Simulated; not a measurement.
Timings for C8HClCo2O6: PBE, PBE0 and more

C8HClCo2O6 has 18 atoms, and is taken here with a charge of +1 and with spin multiplicity 2. A run at the PBE0/x2c-TZVPPall level (618 basis functions) finished in 26 s, on one NVIDIA H100 GPU and 2 threads of an AMD EPYC 7R13 (Zen 3). Every run below took under a minute.

Neighbour distances include: Co–Co 2.47 Å, Co–C 1.77 to 1.96 Å, C–Cl 1.71 Å, C–O 1.16 Å. Single points, run with an electronic-structure code. Settings: unrestricted; no search from other starts; density fitting. Hardware for each run: one NVIDIA H100 GPU and 2 threads of an AMD EPYC 7R13 (Zen 3).

Method  Basis                         Energy (hartree)  Wall time  Notes
LDA     def2-TZVP (567 functions)     −3970.32734       5.5 s      started from an earlier run
PBE-D4  def2-TZVP (567 functions)     −3981.36117       5.5 s      started from an earlier run
PBE0    x2c-TZVPPall (618 functions)  −4004.08309       26 s       also forces

No ratio to PBE-D4/def2-TZVP is drawn for PBE0/x2c-TZVPPall, since the runs differ in settings. ⟨S²⟩ of the unrestricted determinant reaches 1.00, against 0.75 for a pure spin state.

The PBE0/x2c-TZVPPall run was launched with:
    dft run in.yaml --threads 2 --pin off --events-out ev --progress --plain --max-ram 22528MiB --backend cuda --devices 0, --max-vram 18GiB

Times are wall-clock times, each measured once on a shared host, where other jobs can slow it. Other jobs may have used the GPU too. The times of the program are those of a development build of December 2026. The results hold for the settings shown, and need not be converged.
